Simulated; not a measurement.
How long does CCSD(T) take for CH7N2O2V?

CH7N2O2V (SMILES C[N]=[V]([NH2])([OH])[OH]) has 13 atoms, and is taken here as neutral and with spin multiplicity 1. A run at the CCSD(T)/def2-TZVPP level (317 basis functions) needed 11 s, on one NVIDIA H100 GPU and 2 threads of an AMD EPYC 7R13 (Zen 3). Every run below took under a minute.

Neighbour distances include: V–O 1.78 Å, V–N 1.61 to 1.83 Å, C–N 1.41 Å, O–H 0.96 Å. Single points, computed with an electronic-structure code. Each one ran with one NVIDIA H100 GPU and 2 threads of an AMD EPYC 7R13 (Zen 3).

Method     Basis                       Energy (hartree)  Correlation energy (hartree)  HOMO–LUMO gap (eV)  Dipole (D)  Wall time  Notes
PBE-D4     def2-TZVPP (317 functions)  −1246.01655       –                             3.68                3.00        3.9 s      also forces
r²SCAN-D4  def2-TZVPP (317 functions)  −1246.37749       –                             4.00                3.08        4.5 s      also forces
B3LYP-D4   def2-TZVPP (317 functions)  −1246.57472       –                             5.45                3.22        4.3 s      also forces
PBE0-D4    def2-TZVPP (317 functions)  −1245.98367       –                             5.96                –           4.2 s
ωB97X-V    def2-TZVPP (317 functions)  −1246.27816       –                             10.57               –           8.0 s
B2PLYP     def2-TZVPP (317 functions)  −1246.17968       –                             –                   –           6.5 s      10 frozen orbitals
MP2        def2-QZVPP (588 functions)  −1245.46664       −1.88164                      –                   –           6.5 s      10 frozen orbitals
CCSD(T)    def2-TZVPP (317 functions)  −1245.34192       −1.78810                      –                   –           11 s       10 frozen orbitals

No ratio to PBE-D4/def2-TZVPP is drawn for the higher levels, because of different settings or a GPU on a shared host.

The CCSD(T)/def2-TZVPP run was launched with:
    dft run in.yaml --threads 2 --pin off --events-out ev --progress --plain --max-ram 22528MiB --backend cuda --devices 0, --max-vram 18GiB

Each time is the wall time of a single run on a host shared with other jobs, which makes it rough. Other jobs may have used the GPU too. The program was a development build of December 2026, and later builds may differ in speed. Unless noted, its times include a search for a lower state from other starts. Results belong to these settings; their convergence is not shown here.
